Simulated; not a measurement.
# What BLYP and CCSD(T) cost for C11H14HfO

C11H14HfO (SMILES [CH3][Hf]12345678([OH])([CH]9[CH]1[CH]2[CH]3[CH]94)[CH]1[CH]5[CH]6[CH]7[CH]18) has 27 atoms, and is taken here as neutral and with spin multiplicity 1. A run at the CCSD(T)/def2-TZVPP level (624 basis functions) needed 1.9 min, on one NVIDIA H100 GPU and 11 threads of an AMD EPYC 7R13 (Zen 3). Every run below took under five minutes.

Neighbour distances include: Hf–O 1.97 Å, Hf–C 2.27 to 2.55 Å, C–C 1.41 to 1.42 Å, O–H 0.96 Å. Single points, computed with an electronic-structure code. Settings: core potential. Each one ran with one NVIDIA H100 GPU and 11 threads of an AMD EPYC 7R13 (Zen 3).

| Method | Basis | Energy (hartree) | Correlation energy (hartree) | HOMO–LUMO gap (eV) | Dipole (D) | Wall time | Notes |
| --- | --- | --- | --- | --- | --- | --- | --- |
| BLYP-D4 | def2-TZVPP (624 functions) | −550.95033 | – | 4.36 | – | 7.0 s |  |
| revPBE-D4 | def2-TZVPP (624 functions) | −551.12980 | – | 4.43 | – | 6.5 s |  |
| B97M-V | def2-TZVPP (624 functions) | −551.17931 | – | 4.85 | – | 12 s |  |
| r²SCAN-D4 | def2-TZVPP (624 functions) | −550.90632 | – | 4.77 | 1.82 | 13 s | also forces |
| HSE06-D4 | def2-TZVPP (624 functions) | −550.54245 | – | 5.56 | – | 6.5 s |  |
| PBE0-D4 | def2-TZVPP (624 functions) | −550.57419 | – | 6.32 | – | 7.0 s |  |
| r²SCAN0-D4 | def2-TZVPP (624 functions) | −550.81130 | – | 6.56 | – | 8.0 s |  |
| B2PLYP | def2-TZVPP (624 functions) | −550.61723 | – | – | – | 6.5 s | 12 frozen orbitals |
| MP2 | def2-QZVPP (1185 functions) | −549.93972 | −2.59334 | – | – | 12 s | 12 frozen orbitals |
| RPA@PBE | def2-TZVPP (624 functions) | −550.94261 | −3.74671 | – | – | 7.0 s | 12 frozen orbitals |
| CCSD(T) | def2-TZVPP (624 functions) | −549.88814 | −2.56356 | – | – | 1.9 min | 12 frozen orbitals |

No ratio to BLYP-D4/def2-TZVPP is drawn for the higher levels, because of different settings or a GPU on a shared host.

The CCSD(T)/def2-TZVPP run was launched with `dft run in.yaml --threads 11 --pin off --events-out ev --progress --plain --max-ram 174080MiB --backend cuda --devices 0, --max-vram 75GiB`.

Each time is the wall time of a single run on a host shared with other jobs, which makes it rough. The program was a development build of December 2026, and later builds may differ in speed. Unless noted, its times include a search for a lower state from other starts. The results hold for the settings shown, and need not be converged.
